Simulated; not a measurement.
# What PBE0 and CCSD(T) cost for CH3AuF3P

CH3AuF3P (SMILES [CH3][Au-][P+](F)(F)F) has 9 atoms, and is taken here as neutral and with spin multiplicity 3, which need not be its ground state. A run at the CCSD(T)/def2-SVP level (121 basis functions) needed 2.8 min, on 2 threads of an Intel Xeon Platinum 8259CL (Cascade Lake). Every run below took under five minutes.

Neighbour distances: Au–P 2.31 Å, Au–C 2.20 Å, P–F 1.58 to 1.61 Å, C–H 1.10 Å. Single points, computed with an electronic-structure code. Settings: unrestricted; core potential. Each one ran with 2 threads of an Intel Xeon Platinum 8259CL (Cascade Lake).
- MP2 (def2-TZVPP, 264 functions; 9 frozen orbitals): 29 s; energy −815.35108 hartree, correlation energy −1.70942 hartree
- CCSD(T) (def2-SVP, 121 functions; 9 frozen orbitals): 2.8 min; energy −814.26556 hartree, correlation energy −1.21585 hartree

No cost ratio is given, since the runs differ in settings.

Another geometry was used too. Neighbour distances: Au–P 2.27 Å, Au–C 2.05 Å, P–F 1.58 Å, C–H 1.10 Å. Single point, run with an electronic-structure code. Settings: def2-SVPD (172 functions); unrestricted; core potential. PBE0 took 69 s on 2 threads of an Intel Xeon Platinum 8259CL (Cascade Lake). Result: energy −815.66358 hartree.

The CCSD(T)/def2-SVP run was launched with `dft run input.yaml --threads 2 --pin off --max-ram 5220MiB --events-out events.jsonl --progress --plain --runs-dir runs`.

Each time is the wall time of a single run on a shared host, where other jobs can slow it. The program was a development build of December 2026, and later builds may differ in speed. Unless noted, its times include a search for a lower state from other starts. The results hold for the settings shown, and need not be converged.
